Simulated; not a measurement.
# How long does CCSD(T) take for C4H7N?

C4H7N (SMILES C=C=NCC) has 12 atoms, and is taken here as neutral and with spin multiplicity 1. A run at the CCSD(T)/def2-TZVPP level (253 basis functions) took 2.2 min, on 4 threads of an Arm Neoverse V1.

Neighbour distances: C–N 1.21 to 1.46 Å, C–C 1.31 to 1.51 Å, C–H 1.08 to 1.10 Å. Single points, computed with an electronic-structure code. Each one ran with 4 threads of an Arm Neoverse V1.

| Method | Basis | Energy (hartree) | Correlation energy (hartree) | HOMO–LUMO gap (eV) | Dipole (D) | Wall time | Notes |
| --- | --- | --- | --- | --- | --- | --- | --- |
| LDA | def2-TZVPP (253 functions) | −209.49890 | – | 4.46 | – | 1.1 s |  |
| BLYP-D4 | def2-TZVPP (253 functions) | −211.34671 | – | 4.48 | – | 1.9 s |  |
| B97M-V | def2-TZVPP (253 functions) | −211.41490 | – | 5.13 | – | 7.0 s |  |
| r²SCAN-D4 | def2-TZVPP (253 functions) | −211.29195 | – | 4.98 | 1.39 | 4.0 s | also forces |
| HSE06-D4 | def2-TZVPP (253 functions) | −211.15297 | – | 5.97 | – | 2.5 s |  |
| PBE0-D4 | def2-TZVPP (253 functions) | −211.16563 | – | 6.75 | – | 2.3 s |  |
| ωB97X-V | def2-TZVPP (253 functions) | −211.35125 | – | 11.31 | – | 6.5 s |  |
| PBE-QIDH | def2-TZVPP (253 functions) | −211.12287 | – | – | – | 4.7 s | 5 frozen orbitals |
| MP2 | def2-QZVPP (495 functions) | −210.94737 | −0.91351 | – | – | 22 s | 5 frozen orbitals |
| RPA@PBE | def2-TZVPP (253 functions) | −211.37964 | −1.40541 | – | – | 4.6 s | 5 frozen orbitals |
| CCSD(T) | def2-TZVPP (253 functions) | −210.96008 | −0.93572 | – | – | 2.2 min | 5 frozen orbitals |

With matching settings and hardware, PBE-QIDH/def2-TZVPP took about 4.3 times as long as LDA/def2-TZVPP, RPA@PBE/def2-TZVPP about 4.2 times and CCSD(T)/def2-TZVPP about 120 times. No ratio to LDA/def2-TZVPP is drawn for r²SCAN-D4/def2-TZVPP or MP2/def2-QZVPP, since the runs differ in settings.

The CCSD(T)/def2-TZVPP run was launched with `dft run in.yaml --threads 4 --pin off --events-out ev --progress --plain --max-ram 10444MiB`.

Times are wall-clock times, each measured once on a shared host, where other jobs can slow it. The times of the program are those of a development build of December 2026. Unless noted, its times include a search for a lower state from other starts. The results hold for the settings shown, and need not be converged.
